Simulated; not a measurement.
# What PBE and B2PLYP cost for CoNH

CoNH has 3 atoms, and is taken here with a charge of +1 and with spin multiplicity 1. A run at the B2PLYP/def2-QZVPP level (187 basis functions) took 24 s, on one NVIDIA H100 GPU and 2 threads of an AMD EPYC 7R13 (Zen 3). Every run below took under five minutes.

Neighbour distances: Co–N 1.79 Å, N–H 1.03 Å. Single points, run with an electronic-structure code. Settings: unrestricted.

| Method | Basis | Energy (hartree) | Correlation energy (hartree) | Wall time | Hardware | Notes |
| --- | --- | --- | --- | --- | --- | --- |
| PBE | def2-SVP (50 functions) | −1437.18559 | – | 55 s | 1 thread, Arm Neoverse V1 |  |
| r²SCAN | def2-SVP (50 functions) | −1437.44776 | – | 2.0 min | 1 thread, Arm Neoverse V1 | also forces |
| HF | def2-SVP (50 functions) | −1435.84058 | – | 9.5 s | 1 thread, Arm Neoverse V1 |  |
| B3LYP | def2-SVP (50 functions) | −1437.52209 | – | 21 s | 1 thread, Arm Neoverse V1 |  |
| BHLYP | def2-SVP (50 functions) | −1437.41053 | – | 27 s | 1 thread, Arm Neoverse V1 |  |
| ωB97X-V | def2-SVP (50 functions) | −1437.30651 | – | 1.7 min | 1 thread, Arm Neoverse V1 |  |
| B2PLYP | def2-SVP (50 functions) | −1437.11579 | – | 42 s | 1 thread, Arm Neoverse V1 | 10 frozen orbitals |
| B2PLYP | def2-QZVPP (187 functions) | −1437.46465 | – | 24 s | 1 × NVIDIA H100 + 2 threads, AMD EPYC 7R13 (Zen 3) | 10 frozen orbitals |
| MP2 | def2-SVP (50 functions) | −1436.20616 | −0.36558 | 17 s | 1 thread, Arm Neoverse V1 | 6 frozen orbitals |
| RPA@PBE | def2-SVP (50 functions) | −1436.31820 | −0.61760 | 57 s | 1 thread, Arm Neoverse V1 | 10 frozen orbitals |

No ratio to PBE/def2-SVP is drawn for the higher levels, because of different hardware or settings or searches for a lower state. ⟨S²⟩ of the unrestricted determinant reaches 2.82, against 0.00 for a pure spin state.

The B2PLYP/def2-QZVPP run was launched with `dft run in.yaml --threads 2 --pin off --events-out ev --progress --plain --max-ram 15360MiB --backend cuda --devices 0, --max-vram 18GiB`.

Times are wall-clock times, each measured once on a shared host, where other jobs can slow it. Other jobs may have used the GPU too. The times of the program are those of a development build of December 2026. Unless noted, its times include a search for a lower state from other starts. The results hold for the settings shown, and need not be converged.
